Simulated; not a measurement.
# K2Se3 at 2 levels of theory: results, times and hardware

The system is a crystal of composition K2Se3. A relaxation of cell and atoms at the r²SCAN level (5 atoms, 6×6×2 k mesh) took 3.9 min, on 1 thread of a virtual AMD Turin (Zen 5).

Starting cell: 5 atoms, space group P-3m1, edges of 4.841, 4.841 and 7.532 Å, angles of 90°, 90° and 120°, 30.58 Å³ per atom. Relaxations of cell and atoms, computed with an electronic-structure code. Settings: a 6×6×2 k mesh; no spin polarisation.
- PBE (plane waves to 420 eV with PAW): 99 s on 1 thread of an Arm Neoverse V2; relaxed volume 36.14 Å³/atom, no gap
- r²SCAN (plane waves to 500 eV with PAW): 3.9 min on 1 thread of a virtual AMD Turin (Zen 5); relaxed volume 34.81 Å³/atom, no gap

No cost ratio is given, since the runs differ in hardware and settings.

The r²SCAN run was launched with `dft run input.yaml --threads 1 --pin off --max-ram 3072MiB --backend cpu --events-out ev --progress --plain --runs-dir out`.

Times are wall-clock times, each measured once on a host shared with other jobs, which makes it rough. The times of the program are those of a development build of December 2026. Results belong to these settings; their convergence is not shown here.
